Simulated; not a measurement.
# Hf2TaN4: results and run times by method

The system is a crystal of composition Hf2TaN4. A run at the r²SCAN level (7 atoms, 6×6×10 k mesh) took 42 s, on 1 thread of an Intel Xeon at 2.7 GHz. Every run below took under five minutes.

Cell: 7 atoms, space group Cmmm, edges of 5.455, 5.455 and 3.151 Å, angles of 90°, 90° and 107.4°, 12.78 Å³ per atom. Single points with forces and stress, run with an electronic-structure code. Settings: a 6×6×10 k mesh; no spin polarisation. Each run used 1 thread of an Intel Xeon at 2.7 GHz.

| Method | Basis | Gap (eV) | Pressure (GPa) | Largest force (eV/Å) | Wall time | Notes |
| --- | --- | --- | --- | --- | --- | --- |
| PBE | PAW, 420 eV | none | 0.0 | 0.000 | 2.9 min | also bands on a path, DOS, Bader charges, populations and fields on a grid |
| r²SCAN | PAW, 500 eV | none | −3.8 | 0.290 | 42 s |  |

No cost ratio is given, since the runs differ in settings.

The r²SCAN run was launched with `dft run input.yaml --threads 1 --pin off --max-ram 2560MiB --backend cpu --events-out ev --progress --plain --runs-dir out`.

Each time is the wall time of a single run on a host shared with other jobs, which makes it rough. The program was a development build of December 2026, and later builds may differ in speed. Results belong to these settings; their convergence is not shown here.
